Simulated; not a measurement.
How long does CCSD(T) take for CH8FNSi2?

CH8FNSi2 (SMILES C[SiH](F)N[SiH3]) has 13 atoms, and is taken here as neutral and with spin multiplicity 1. A run at the CCSD(T)/def2-TZVPP level (289 basis functions) needed 3.6 min, on 4 threads of an Arm Neoverse V2. Every run below took under five minutes.

Neighbour distances include: Si–F 1.61 Å, Si–N 1.71 to 1.73 Å, Si–C 1.85 Å, Si–H 1.48 to 1.49 Å. Single points, run with an electronic-structure code. Each one ran with 4 threads of an Arm Neoverse V2.

Method     Basis                       Energy (hartree)  Correlation energy (hartree)  HOMO–LUMO gap (eV)  Dipole (D)  Wall time  Notes
PBE-D4     def2-TZVPP (289 functions)  −776.21257        –                             5.94                1.49        2.5 s      also forces
r²SCAN-D4  def2-TZVPP (289 functions)  −776.59028        –                             6.72                1.51        4.9 s      also forces
PBE0-D4    def2-TZVPP (289 functions)  −776.28754        –                             8.15                –           3.1 s
ωB97M-V    def2-TZVPP (289 functions)  −776.61923        –                             12.04               1.54        12 s       also forces
ωB97X-V    def2-TZVPP (289 functions)  −776.58684        –                             12.53               –           8.0 s
B2PLYP     def2-TZVPP (289 functions)  −776.36244        –                             –                   –           5.5 s      13 frozen orbitals
MP2        def2-QZVPP (551 functions)  −775.51867        −0.95757                      –                   –           23 s       13 frozen orbitals
CCSD(T)    def2-TZVPP (289 functions)  −775.50317        −0.97054                      –                   –           3.6 min    13 frozen orbitals

With matching settings and hardware, r²SCAN-D4/def2-TZVPP took about 1.9 times as long as PBE-D4/def2-TZVPP, and ωB97M-V/def2-TZVPP about 4.8 times. No ratio to PBE-D4/def2-TZVPP is drawn for the other higher levels, since the runs differ in settings.

The CCSD(T)/def2-TZVPP run was launched with:
    dft run in.yaml --threads 4 --pin off --events-out ev --progress --plain --max-ram 10444MiB

Times are wall-clock times, each measured once on a host shared with other jobs, which makes it rough. The program was a development build of December 2026, and later builds may differ in speed. Unless noted, its times include a search for a lower state from other starts. The results hold for the settings shown, and need not be converged.
